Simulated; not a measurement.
# How long does PBE0 take for C2H5BLiSi?

C2H5BLiSi has 10 atoms, and is taken here with a charge of +1 and with spin multiplicity 1. A run at the PBE0-D4/def2-SVP level (94 basis functions) took 7.1 s, on 1 thread of an Arm Neoverse N1. Every run below took under ten seconds.

Neighbour distances include: Si–C 1.89 Å, B–Si 2.00 Å, C–C 1.37 Å, B–C 1.53 Å. No bond of normal length joins C2H5BSi and Li, which come within 3.40 Å. Single point with forces, run with an electronic-structure code. Settings: def2-SVP (94 functions). PBE0-D4 took 7.1 s on 1 thread of an Arm Neoverse N1. Result: energy −400.34455 hartree.

Another geometry was used too. Neighbour distances include: Si–C 1.90 Å, B–Si 2.01 Å, C–C 1.38 Å, B–C 1.52 Å. No bond of normal length joins C2H5BSi and Li, which come within 2.56 Å. Single point with forces, computed with an electronic-structure code. Settings: def2-SVP (94 functions). PBE-D4 took 3.2 s on 1 thread of an Arm Neoverse V1. Result: energy −400.30023 hartree.

The PBE0-D4 run was launched with `dft run input.yaml --threads 1 --pin off --max-ram 2560MiB --backend cpu --events-out ev --progress --plain --runs-dir out`.

Each time is the wall time of a single run on a shared host, where other jobs can slow it. The times of the program are those of a development build of December 2026. Unless noted, its times include a search for a lower state from other starts. Results belong to these settings; their convergence is not shown here.
